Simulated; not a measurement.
Timings for In2SiNH2F: HF and r²SCAN

In2SiNH2F has 7 atoms, and is taken here as neutral and with spin multiplicity 1. A run at the r²SCAN-D4/def2-SVP level (108 basis functions) took 1.6 s, on 2 threads of an Intel Xeon 6975P-C (Granite Rapids). Every run below took under ten seconds.

Neighbour distances: In–N 2.58 Å, Si–F 1.84 Å, Si–N 1.67 Å, N–H 1.01 Å. No bond of normal length joins In2SiNHF and H, which come within 2.44 Å. Single points, computed with an electronic-structure code. Each one ran with 2 threads of an Intel Xeon 6975P-C (Granite Rapids).

Method     Basis                     Energy (hartree)  HOMO–LUMO gap (eV)  Wall time  Notes
r²SCAN-D4  def2-SVP (108 functions)  −825.46460        2.68                1.6 s      no search from other starts; core potential
HF         STO-3G (75 functions)     −11804.18085      –                   1.4 s

No cost ratio is given, since the runs differ in settings.

The r²SCAN-D4/def2-SVP run was launched with:
    dft run input.yaml --threads 2 --pin off --max-ram 4350MiB --events-out events.jsonl --progress --plain --runs-dir runs

Times are wall-clock times, each measured once on a shared host, where other jobs can slow it. The times of the program are those of a development build of December 2026. Unless noted, its times include a search for a lower state from other starts. Results belong to these settings; their convergence is not shown here.
